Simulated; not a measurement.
# What LDA and CCSD(T) cost for CH7BGaNSi

CH7BGaNSi (SMILES B[N]1C[SiH2][GaH]1) has 12 atoms, and is taken here as neutral and with spin multiplicity 1. A run at the CCSD(T)/def2-TZVPP level (281 basis functions) finished in 6.3 min, on 4 threads of an Arm Neoverse V1. Every run below took under ten minutes.

Neighbour distances include: Ga–Si 2.40 Å, Ga–N 1.89 Å, Si–C 1.92 Å, C–N 1.48 Å. Single points, computed with an electronic-structure code. Each one ran with 4 threads of an Arm Neoverse V1.

| Method | Basis | Energy (hartree) | Correlation energy (hartree) | HOMO–LUMO gap (eV) | Dipole (D) | Wall time | Notes |
| --- | --- | --- | --- | --- | --- | --- | --- |
| LDA | def2-TZVPP (281 functions) | −2331.00947 | – | 3.39 | – | 1.8 s |  |
| BLYP-D4 | def2-TZVPP (281 functions) | −2336.35837 | – | 3.51 | – | 3.4 s |  |
| B97M-V | def2-TZVPP (281 functions) | −2335.88815 | – | 3.89 | – | 14 s |  |
| r²SCAN-D4 | def2-TZVPP (281 functions) | −2336.21740 | – | 3.97 | 1.76 | 7.5 s | also forces |
| HSE06-D4 | def2-TZVPP (281 functions) | −2335.79429 | – | 4.63 | – | 5.5 s |  |
| PBE0-D4 | def2-TZVPP (281 functions) | −2335.80942 | – | 5.39 | – | 4.8 s |  |
| r²SCANh-D4 | def2-TZVPP (281 functions) | −2336.20010 | – | 4.65 | – | 8.0 s |  |
| PBE-QIDH | def2-TZVPP (281 functions) | −2335.35936 | – | – | – | 11 s | 17 frozen orbitals |
| MP2 | def2-QZVPP (540 functions) | −2334.48986 | −1.11649 | – | – | 59 s | 17 frozen orbitals |
| RPA@PBE | def2-TZVPP (281 functions) | −2334.63572 | −1.39572 | – | – | 13 s | 17 frozen orbitals |
| CCSD(T) | def2-TZVPP (281 functions) | −2334.22641 | −0.90762 | – | – | 6.3 min | 17 frozen orbitals |

At the same numerical settings on the same kind of machine, PBE-QIDH/def2-TZVPP took about 5.8 times as long as LDA/def2-TZVPP, RPA@PBE/def2-TZVPP about 7.2 times and CCSD(T)/def2-TZVPP about 210 times. No ratio to LDA/def2-TZVPP is drawn for r²SCAN-D4/def2-TZVPP or MP2/def2-QZVPP, since the runs differ in settings.

The CCSD(T)/def2-TZVPP run was launched with `dft run in.yaml --threads 4 --pin off --events-out ev --progress --plain --max-ram 10444MiB`.

Each time is the wall time of a single run on a shared host, where other jobs can slow it. The program was a development build of December 2026, and later builds may differ in speed. Unless noted, its times include a search for a lower state from other starts. Results belong to these settings; their convergence is not shown here.
